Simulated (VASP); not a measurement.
# AgCd: results and run times by method

The system is a crystal of composition AgCd. A relaxation of cell and atoms at the r²SCAN level (2 atoms, 12×12×12 k mesh) took 5.0 min in VASP, with 1 MPI rank on an Intel Xeon 6975P-C (Granite Rapids).

Starting cell: 2 atoms, space group Pm-3m, edges of 3.330 Å, angles of 90°, 18.46 Å³ per atom. Relaxations of cell and atoms, run with VASP 6.6.1. Settings: plane waves to 600 eV with PAW (Ag, Cd); no spin polarisation.

| Method | k mesh | Relaxed volume (Å³/atom) | Gap (eV) | Wall time | Hardware |
| --- | --- | --- | --- | --- | --- |
| PBE | 12×12×12 | 19.49 | none | 53 s | 1 MPI rank, Intel Xeon 6975P-C (Granite Rapids) |
| PBEsol | 12×12×12 | 18.19 | none | 45 s | 1 MPI rank, Intel Xeon 6975P-C (Granite Rapids) |
| r²SCAN | 12×12×12 | 18.82 | none | 5.0 min | 1 MPI rank, Intel Xeon 6975P-C (Granite Rapids) |
| r²SCAN | 16×16×16 | 18.81 | none | 12 min | 1 MPI rank, AMD EPYC (Zen 5) |

No ratio to PBE is drawn for r²SCAN (12×12×12 mesh) or r²SCAN (16×16×16 mesh), since the runs differ in hardware or settings. The cell relaxes to 18.82 Å³ per atom with r²SCAN (12×12×12 mesh), against 19.49 with PBE. The times of r²SCAN (12×12×12 mesh) and r²SCAN (16×16×16 mesh) include a first step with PBE, which took 14 s and 46 s. A busy host probably lengthened the runs of PBE and r²SCAN (12×12×12 mesh).

Each step of the r²SCAN (12×12×12 mesh) run was launched with `mpirun -np 1 vasp_std > vasp.out`.

Each time is the wall time of a single run on a host shared with other jobs, which makes it rough. Results belong to these settings; their convergence is not shown here.
